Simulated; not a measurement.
How long does r²SCAN take for OsP4?

The system is a periodic cell of composition OsP4. A relaxation of cell and atoms at the r²SCAN level (15 atoms, 6×4×4 k mesh) finished in 66 s, on 8 threads of an Arm Neoverse V2. Every run below took under five minutes.

Starting cell: 15 atoms, space group P-1, edges of 4.730, 7.170 and 7.557 Å, angles of 111.2°, 90.4° and 100.4°, 15.62 Å³ per atom. Relaxations of cell and atoms, computed with an electronic-structure code. Settings: a 6×4×4 k mesh; no spin polarisation.

Method  Basis        Relaxed volume (Å³/atom)  Gap (eV)  Wall time  Hardware
PBE     PAW, 420 eV  15.87                     1.28      88 s       4 threads, Arm Neoverse V1
r²SCAN  PAW, 500 eV  15.67                     1.50      66 s       8 threads, Arm Neoverse V2

No cost ratio is given, since the runs differ in hardware and settings.

The r²SCAN run was launched with:
    dft run input.yaml --threads 8 --pin off --max-ram 20480MiB --backend cpu --events-out ev --progress --plain --runs-dir out

Times are wall-clock times, each measured once on a host shared with other jobs, which makes it rough. The program was a development build of December 2026, and later builds may differ in speed. Gaps are read on the k mesh, which can miss the band edges. The results hold for the settings shown, and need not be converged.
